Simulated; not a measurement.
# Li7Nb9O24: results and run times by method

The system is a supercell of composition Li7Nb9O24 with a charge of +2 per cell. A run at the HSE06 level (40 atoms, 1×1×1 shifted k mesh) took 37 s, on 8 threads of an Arm Neoverse V2, building on an earlier run.

Cell: 40 atoms, edges of 5.550, 11.101 and 11.101 Å, angles of 55.7°, 10.90 Å³ per atom. Single points with forces, run with an electronic-structure code. Settings: a 1×1×1 shifted k mesh; no spin polarisation. Hardware for each run: 8 threads of an Arm Neoverse V2.
- PBE (plane waves to 550 eV with PAW (an earlier set)): 4.2 s; gap 0.58 eV, largest force 0.015 eV/Å
- r²SCAN (plane waves to 500 eV with PAW (an earlier set)): 5.8 s; gap 0.71 eV, largest force 0.291 eV/Å
- HSE06 (plane waves to 420 eV with PAW (an earlier set); started from an earlier run; also populations and analysis of states): 37 s; gap 1.36 eV, largest force 0.780 eV/Å

No ratio to PBE is drawn for r²SCAN or HSE06, since the runs differ in settings. At one k point in this cell, the results of HSE06 may be off.

The HSE06 run was launched with `dft run input.yaml --threads 8 --pin off --max-ram 18841MiB --backend cpu --events-out ev --progress --plain --runs-dir out`.

Each time is the wall time of a single run on a shared host, where other jobs can slow it. The times of the program are those of a development build of December 2026. Gaps lie between the cell's highest filled and lowest empty level on the k mesh. The 1×1×1 mesh is coarse, and a denser one would cost more. Results belong to these settings; their convergence is not shown here.
